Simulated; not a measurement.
C4H8AlF3O: results and run times by method

C4H8AlF3O has 17 atoms, and is taken here as neutral and with spin multiplicity 3, which need not be its ground state. A run at the PBE0-D4/def2-TZVP level (333 basis functions) needed 32 s, on 4 threads of an Arm Neoverse V2. Every run below took under a minute.

Neighbour distances include: Al–F 1.68 to 1.69 Å, Al–O 1.93 Å, C–O 1.46 Å, C–C 1.53 to 1.56 Å. Single points, run with an electronic-structure code. Settings: def2-TZVP (333 functions); unrestricted; no search from other starts. Hardware for each run: 4 threads of an Arm Neoverse V2.

Method     Energy (hartree)  Wall time  Notes
PBE-D4     −773.94826        20 s       started from an earlier run
r²SCAN-D4  −774.36276        59 s       started from an earlier run
PBE0-D4    −773.96326        32 s

No ratio to PBE-D4 is drawn for r²SCAN-D4 or PBE0-D4, because of different settings or a start from an earlier run.

The PBE0-D4 run was launched with:
    dft run in.yaml --threads 4 --pin off --events-out ev --progress --plain --max-ram 4787MiB

Times are wall-clock times, each measured once on a shared host, where other jobs can slow it. The program was a development build of December 2026, and later builds may differ in speed. Results belong to these settings; their convergence is not shown here.
